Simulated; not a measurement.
Ga2AlH: results and run times by method

Ga2AlH has 4 atoms, and is taken here with a charge of +1 and with spin multiplicity 2. A run at the CCSDT(Q)/cc-pVTZ level (134 basis functions) took 36 s, on one NVIDIA H100 GPU and 2 threads of an AMD EPYC 7R13 (Zen 3). Every run below took under a minute.

Neighbour distances: Ga–Ga 2.37 Å, Ga–Al 2.55 Å, Al–H 1.60 Å. Single points, run with an electronic-structure code. Settings: cc-pVTZ (134 functions); unrestricted.

Method    Energy (hartree)  Correlation energy (hartree)  Wall time  Hardware                                            Notes
PBE       −4091.82623       –                             8.5 s      1 × NVIDIA H100 + 2 threads, AMD EPYC 7R13 (Zen 3)
B97M-V    −4091.74376       –                             14 s       1 × NVIDIA H100 + 2 threads, AMD EPYC 7R13 (Zen 3)
r²SCAN    −4092.48626       –                             12 s       1 × NVIDIA H100 + 2 threads, AMD EPYC 7R13 (Zen 3)
HF        −4088.81730       –                             35 s       1 thread, AMD EPYC 7R13 (Zen 3)
B3LYP     −4092.66248       –                             7.5 s      1 × NVIDIA H100 + 2 threads, AMD EPYC 7R13 (Zen 3)
PBE0      −4091.92070       –                             7.5 s      1 × NVIDIA H100 + 2 threads, AMD EPYC 7R13 (Zen 3)
ωB97M-V   −4092.31188       –                             18 s       1 × NVIDIA H100 + 2 threads, AMD EPYC 7R13 (Zen 3)
B2PLYP    −4091.59574       –                             12 s       1 × NVIDIA H100 + 2 threads, AMD EPYC 7R13 (Zen 3)  33 frozen orbitals
RPA@PBE   −4089.12100       −0.35108                      8.5 s      1 × NVIDIA H100 + 2 threads, AMD EPYC 7R13 (Zen 3)  33 frozen orbitals
CCSD(T)   −4089.02899       −0.21169                      46 s       1 × NVIDIA H100 + 2 threads, AMD EPYC 7R13 (Zen 3)  33 frozen orbitals
CCSDT(Q)  −4089.03179       −0.21449                      36 s       1 × NVIDIA H100 + 2 threads, AMD EPYC 7R13 (Zen 3)  33 frozen orbitals

No ratio to PBE is drawn for the higher levels, because of searches for a lower state. ⟨S²⟩ of the unrestricted determinant reaches 1.00, against 0.75 for a pure spin state. CCSDT(Q) lies 2.80 millihartree below CCSD(T). The T1 diagnostic reaches 0.071, so coupled cluster is less dependable here than usual.

The CCSDT(Q) run was launched with:
    dft run in.yaml --threads 2 --pin off --events-out ev --progress --plain --max-ram 24576MiB --backend cuda --devices 0, --max-vram 18GiB

Times are wall-clock times, each measured once on a host shared with other jobs, which makes it rough. Other jobs may have used the GPU too. The times of the program are those of a development build of December 2026. Unless noted, its times include a search for a lower state from other starts. The results hold for the settings shown, and need not be converged.
